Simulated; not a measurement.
# Si2NH7F at 2 levels of theory: results, times and hardware

Si2NH7F (SMILES F[SiH3].[NH2+]=[SiH2]) has 11 atoms, and is taken here with a charge of +1 and with spin multiplicity 1. A run at the r²SCAN-D4/def2-SVP level (99 basis functions) needed 0.74 s, on 2 threads of an Intel Xeon 6975P-C (Granite Rapids). Every run below took under ten seconds.

Neighbour distances: Si–F 1.70 Å, Si–N 1.68 Å, Si–H 1.44 to 1.45 Å, N–H 1.01 Å. No bond of normal length joins SiH3F and SiNH4, which come within 2.21 Å. Single points, computed with an electronic-structure code. Hardware for each run: 2 threads of an Intel Xeon 6975P-C (Granite Rapids).

| Method | Basis | Energy (hartree) | HOMO–LUMO gap (eV) | Wall time | Notes |
| --- | --- | --- | --- | --- | --- |
| r²SCAN-D4 | def2-SVP (99 functions) | −737.14815 | 5.97 | 0.74 s | no search from other starts |
| HF | STO-3G (35 functions) | −726.92343 | – | 0.10 s |  |

No ratio is drawn from the two times, since the runs differ in settings.

The r²SCAN-D4/def2-SVP run was launched with `dft run input.yaml --threads 2 --pin off --max-ram 4350MiB --events-out events.jsonl --progress --plain --runs-dir runs`.

Each time is the wall time of a single run on a shared host, where other jobs can slow it. The times of the program are those of a development build of December 2026. Unless noted, its times include a search for a lower state from other starts. The results hold for the settings shown, and need not be converged.
